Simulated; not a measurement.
# How long does RPA@PBE take for C14H14F2O3S2?

C14H14F2O3S2 (SMILES C[S+](C)c1ccccc1.O=S(=O)([O-])c1ccc(F)cc1F) has 35 atoms, and is taken here as neutral and with spin multiplicity 1. A run at the RPA@PBE/def2-SVP level (372 basis functions) took 17 s, on one NVIDIA H100 GPU and 2 threads of an AMD EPYC 7R13 (Zen 3), building on an earlier run. Every run below took under a minute.

Neighbour distances include: S–O 1.48 to 1.53 Å, C–S 1.81 to 1.82 Å, C–F 1.35 Å, C–C 1.40 to 1.41 Å. No bond of normal length joins C8H11S and C6H3F2O3S, which come within 2.34 Å. Single points, computed with an electronic-structure code. Hardware for each run: one NVIDIA H100 GPU and 2 threads of an AMD EPYC 7R13 (Zen 3).

| Method | Basis | Energy (hartree) | Correlation energy (hartree) | HOMO–LUMO gap (eV) | Dipole (D) | Wall time | Notes |
| --- | --- | --- | --- | --- | --- | --- | --- |
| PBE-D4 | def2-SVP (372 functions) | −1761.19476 | – | 2.46 | – | 7.5 s | no search from other starts; started from an earlier run |
| r²SCAN-D4 | def2-TZVP (747 functions) | −1763.49125 | – | 3.17 | 10.32 | 9.0 s | no search from other starts; density fitting; started from an earlier run; also forces |
| HF | def2-TZVP (747 functions) | −1757.12042 | – | – | 10.62 | 11 s | density fitting; also forces |
| B3LYP-D4 | def2-TZVP (747 functions) | −1764.12194 | – | 4.65 | – | 8.5 s | no search from other starts; density fitting; started from an earlier run |
| PBE0-D4 | def2-SVP (372 functions) | −1761.28416 | – | 4.90 | – | 16 s | no search from other starts; started from an earlier run |
| MP2 | def2-SVP (372 functions) | −1758.72232 | −3.05403 | – | – | 11 s | 29 frozen orbitals; no search from other starts; started from an earlier run |
| RPA@PBE | def2-SVP (372 functions) | −1760.16032 | −4.68948 | – | – | 17 s | 29 frozen orbitals; no search from other starts; started from an earlier run |

No ratio to PBE-D4/def2-SVP is drawn for the higher levels, because of different settings or a start from an earlier run.

The RPA@PBE/def2-SVP run was launched with `dft run in.yaml --threads 2 --pin off --events-out ev --progress --plain --max-ram 32768MiB --backend cuda --devices 0, --max-vram 18GiB`.

Times are wall-clock times, each measured once on a host shared with other jobs, which makes it rough. Other jobs may have used the GPU too. The times of the program are those of a development build of December 2026. Unless noted, its times include a search for a lower state from other starts. The results hold for the settings shown, and need not be converged.
